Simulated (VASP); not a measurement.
# The cost of calculations on TiRu4Ge

The system is a crystal of composition TiRu4Ge. A run at the r²SCAN level (6 atoms, 10×10×4 k mesh) finished in 13 min in VASP, with 1 MPI rank on an AMD EPYC (Zen 5).

Cell: 6 atoms, space group P4/mmm, edges of 3.003, 3.003 and 9.489 Å, angles of 90°, 14.26 Å³ per atom. Single points with forces and stress, computed with VASP 6.6.1. Settings: a 10×10×4 k mesh; no spin polarisation.
- PBE (plane waves to 520 eV with PAW (Ge_d, Ru_pv, Ti_sv)): 9.6 min with 1 MPI rank on an AMD EPYC 9R45 (Zen 5); no gap, pressure 0.0 GPa, largest force 0.030 eV/Å
- r²SCAN (plane waves to 550 eV with PAW (Ge_d, Ru_pv, Ti_sv)): 13 min with 1 MPI rank on an AMD EPYC (Zen 5); no gap, pressure −4.3 GPa, largest force 0.160 eV/Å

No ratio is drawn from the two times, since the runs differ in hardware and settings. The time of r²SCAN includes a first step with PBE, which took 3.3 min.

Each step of the r²SCAN run was launched with `mpirun -np 1 vasp_std > vasp.out`.

Times are wall-clock times, each measured once on a host shared with other jobs, which makes it rough. The results hold for the settings shown, and need not be converged.
